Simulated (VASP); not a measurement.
# The cost of calculations on TiGa2S4

The system is a crystal of composition TiGa2S4. A run at the r²SCAN level (14 atoms, 6×6×6 k mesh) needed 27 min in VASP, with 1 MPI rank on an AMD EPYC (Zen 5).

Cell: 14 atoms, space group Fd-3m, edges of 7.332 Å, angles of 60°, 19.91 Å³ per atom. Single points with forces, stress and fields on a grid, run with VASP 6.6.1. Settings: a 6×6×6 k mesh; no spin polarisation.
- PBE (plane waves to 500 eV with PAW (Ga_d, S, Ti_sv)): 9.4 min with 1 MPI rank on an Intel Xeon; no gap, pressure 0.0 GPa, largest force 0.001 eV/Å
- r²SCAN (plane waves to 550 eV with PAW (Ga_d, S, Ti_sv)): 27 min with 1 MPI rank on an AMD EPYC (Zen 5); no gap, pressure −1.9 GPa, largest force 0.158 eV/Å

No ratio is drawn from the two times, since the runs differ in hardware and settings. The time of r²SCAN includes a first step with PBE, which took 7.9 min.

Each step of the r²SCAN run was launched with `mpirun -np 1 vasp_std > vasp.out`.

Each time is the wall time of a single run on a shared host, where other jobs can slow it. Results belong to these settings; their convergence is not shown here.
